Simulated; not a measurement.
# What BLYP and CCSD(T) cost for GaSiH3OClF

GaSiH3OClF (SMILES [F][Ga]([Cl])[O][SiH3]) has 8 atoms, and is taken here as neutral and with spin multiplicity 1. A run at the CCSD(T)/def2-TZVPP level (236 basis functions) took 2.2 min, on 4 threads of an AMD EPYC 7B13 (Zen 3). Every run below took under five minutes.

Neighbour distances include: Ga–Cl 2.10 Å, Ga–F 1.74 Å, Ga–O 1.75 Å, Si–O 1.64 Å. Single points, computed with an electronic-structure code. Each run used 4 threads of an AMD EPYC 7B13 (Zen 3).

| Method | Basis | Energy (hartree) | Correlation energy (hartree) | HOMO–LUMO gap (eV) | Dipole (D) | Wall time | Notes |
| --- | --- | --- | --- | --- | --- | --- | --- |
| BLYP-D4 | def2-TZVPP (236 functions) | −2851.74321 | – | 4.84 | – | 1.8 s |  |
| revPBE-D4 | def2-TZVPP (236 functions) | −2851.34842 | – | 5.00 | – | 2.0 s |  |
| B97M-V | def2-TZVPP (236 functions) | −2851.06424 | – | 5.46 | – | 6.0 s |  |
| r²SCAN-D4 | def2-TZVPP (236 functions) | −2851.54582 | – | 5.57 | 0.87 | 3.8 s | also forces |
| BHLYP-D4 | def2-TZVPP (236 functions) | −2851.60503 | – | 9.58 | – | 3.3 s |  |
| HSE06-D4 | def2-TZVPP (236 functions) | −2850.96406 | – | 6.53 | – | 3.5 s |  |
| PBE0-D4 | def2-TZVPP (236 functions) | −2850.98633 | – | 7.31 | – | 3.2 s |  |
| PBE-QIDH | def2-TZVPP (236 functions) | −2850.46320 | – | – | – | 4.9 s | 21 frozen orbitals |
| MP2 | def2-QZVPP (433 functions) | −2849.42137 | −1.33065 | – | – | 17 s | 21 frozen orbitals |
| RPA@PBE | def2-TZVPP (236 functions) | −2849.52805 | −1.59863 | – | – | 4.1 s | 21 frozen orbitals |
| CCSD(T) | def2-TZVPP (236 functions) | −2849.09601 | −1.07674 | – | – | 2.2 min | 21 frozen orbitals |

With matching settings and hardware, PBE-QIDH/def2-TZVPP took about 2.7 times as long as BLYP-D4/def2-TZVPP, RPA@PBE/def2-TZVPP about 2.2 times and CCSD(T)/def2-TZVPP about 71 times. No ratio to BLYP-D4/def2-TZVPP is drawn for r²SCAN-D4/def2-TZVPP or MP2/def2-QZVPP, since the runs differ in settings.

The CCSD(T)/def2-TZVPP run was launched with `dft run in.yaml --threads 4 --pin off --events-out ev --progress --plain --max-ram 10444MiB`.

Times are wall-clock times, each measured once on a shared host, where other jobs can slow it. The program was a development build of December 2026, and later builds may differ in speed. Unless noted, its times include a search for a lower state from other starts. The results hold for the settings shown, and need not be converged.
